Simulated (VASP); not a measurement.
# Timings for GdLaN2: PBE, r²SCAN and more

The system is a crystal of composition GdLaN2. A run at the r²SCAN+U level (4 atoms, 5×5×4 k mesh) took 7.2 min in VASP, with 1 MPI rank on an Intel Xeon Platinum 8559C (Emerald Rapids).

Cell: 4 atoms, space group P4/mmm, edges of 3.648, 3.648 and 5.154 Å, angles of 90°, 17.15 Å³ per atom. Single points with forces, stress and populations, computed with VASP 6.6.1. Settings: spin-polarised.

| Method | Basis | k mesh | Gap (eV) | Pressure (GPa) | Net moment (μB) | Wall time | Hardware | Notes |
| --- | --- | --- | --- | --- | --- | --- | --- | --- |
| PBE | PAW (Gd, La, N), 600 eV | 7×7×5 | none | 0.0 | 7.01 | 12 min | 1 MPI rank, Intel Xeon Platinum 8375C (Ice Lake) |  |
| PBEsol+U | PAW (Gd, La, N), 520 eV | 5×5×4 | none | −4.4 | 7.02 | 7.9 min | 1 MPI rank, Intel Xeon Platinum 8488C (Sapphire Rapids) | U = 4 eV on Gd |
| r²SCAN+U | PAW (Gd, La, N), 520 eV | 5×5×4 | none | 2.5 | 7.00 | 7.2 min | 1 MPI rank, Intel Xeon Platinum 8559C (Emerald Rapids) | U = 8 eV on Gd, 8 eV on La |

No ratio to PBE is drawn for r²SCAN+U, since the runs differ in hardware and settings. A busy host probably lengthened the run of PBEsol+U.

The r²SCAN+U run was launched with `mpirun -np 1 vasp_std > vasp.out`.

Times are wall-clock times, each measured once on a shared host, where other jobs can slow it. The results hold for the settings shown, and need not be converged.
